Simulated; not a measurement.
# The cost of calculations on PtTl

The system is a crystal of composition PtTl. A relaxation of cell and atoms at the r²SCAN level (2 atoms, 6×6×6 k mesh) took 11 s, on 1 thread of a virtual AMD Turin (Zen 5).

Starting cell: 2 atoms, space group Pm-3m, edges of 3.495 Å, angles of 90°, 21.34 Å³ per atom. Relaxations of cell and atoms, run with an electronic-structure code. Settings: a 6×6×6 k mesh; no spin polarisation.

| Method | Basis | Relaxed volume (Å³/atom) | Gap (eV) | Wall time | Hardware |
| --- | --- | --- | --- | --- | --- |
| PBE | PAW, 420 eV | 19.75 | none | 5.0 s | 1 thread, Arm Neoverse V2 |
| r²SCAN | PAW, 500 eV | 19.21 | none | 11 s | 1 thread, virtual AMD Turin (Zen 5) |

No cost ratio is given, since the runs differ in hardware and settings.

The r²SCAN run was launched with `dft run input.yaml --threads 1 --pin off --max-ram 3072MiB --backend cpu --events-out ev --progress --plain --runs-dir out`.

Times are wall-clock times, each measured once on a shared host, where other jobs can slow it. The program was a development build of December 2026, and later builds may differ in speed. Results belong to these settings; their convergence is not shown here.
